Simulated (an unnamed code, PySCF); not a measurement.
# How long does CCSD(T) take for C5H6FNO?

C5H6FNO (SMILES C#CC(F)C(=O)NC) has 14 atoms, and is taken here as neutral and with spin multiplicity 1. A run at the CCSD(T)/def2-SVP level (142 basis functions) took 64 s in the unnamed code, on 2 threads of an Arm Neoverse V1.

Neighbour distances include: C–F 1.40 Å, C–O 1.22 Å, C–N 1.35 to 1.44 Å, C–C 1.21 to 1.54 Å. Single points, run with the unnamed code. Each one ran with 2 threads of an Arm Neoverse V1.
- MP2 (def2-TZVPP, 332 functions; 8 frozen orbitals): 16 s; energy −423.16398 hartree, correlation energy −1.47573 hartree
- CCSD(T) (def2-SVP, 142 functions; 8 frozen orbitals): 64 s; energy −422.46540 hartree, correlation energy −1.26997 hartree

No cost ratio is given, since the runs differ in settings.

Another geometry was used too. Neighbour distances include: C–F 1.39 Å, C–O 1.21 Å, C–N 1.34 to 1.44 Å, C–C 1.20 to 1.54 Å. NMR calculation, run with PySCF 2.14.0 (with in-house routines). Settings: pcSseg-1 (166 functions); density fitting; PBE0. Result: mean C shielding 97.5 ppm, mean H shielding 27.95 ppm, HOMO–LUMO gap 7.38 eV.

Neighbour distances include: C–F 1.39 Å, C–O 1.21 Å, C–N 1.34 to 1.44 Å, C–C 1.20 to 1.54 Å. Single point, computed with the unnamed code. Settings: def2-SVP (142 functions); no search from other starts. r²SCAN-D4 took 2.8 s on 2 threads of an Arm Neoverse V1. Result: energy −423.34808 hartree, HOMO–LUMO gap 5.28 eV.

The CCSD(T)/def2-SVP run was launched with `dft run input.yaml --threads 2 --pin off --max-ram 5220MiB --events-out events.jsonl --progress --plain --runs-dir runs`.

Times are wall-clock times, each measured once on a shared host, where other jobs can slow it. The times of the unnamed code are those of a development build of December 2026. Unless noted, its times include a search for a lower state from other starts. The results hold for the settings shown, and need not be converged.
